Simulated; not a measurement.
# The cost of calculations on C5H2BrN3

C5H2BrN3 (SMILES C#Cc1ncnc(Br)n1) has 11 atoms, and is taken here as neutral and with spin multiplicity 1. A run at the r²SCAN-D4/def2-SVP level (154 basis functions) needed 3.9 s, on 2 threads of an Intel Xeon at 2.7 GHz. Every run below took under ten seconds.

Neighbour distances: C–Br 1.88 Å, C–N 1.31 to 1.33 Å, C–C 1.20 to 1.42 Å, C–H 1.05 to 1.08 Å. Single points, computed with an electronic-structure code. Each one ran with 2 threads of an Intel Xeon at 2.7 GHz.
- r²SCAN-D4 (def2-SVP, 154 functions; no search from other starts): 3.9 s; energy −2929.28001 hartree, HOMO–LUMO gap 3.70 eV
- HF (STO-3G, 60 functions): 1.0 s; energy −2893.94844 hartree

No ratio is drawn from the two times, since the runs differ in settings.

The r²SCAN-D4/def2-SVP run was launched with `dft run input.yaml --threads 2 --pin off --max-ram 5220MiB --events-out events.jsonl --progress --plain --runs-dir runs`.

Each time is the wall time of a single run on a shared host, where other jobs can slow it. The program was a development build of December 2026, and later builds may differ in speed. Unless noted, its times include a search for a lower state from other starts. The results hold for the settings shown, and need not be converged.
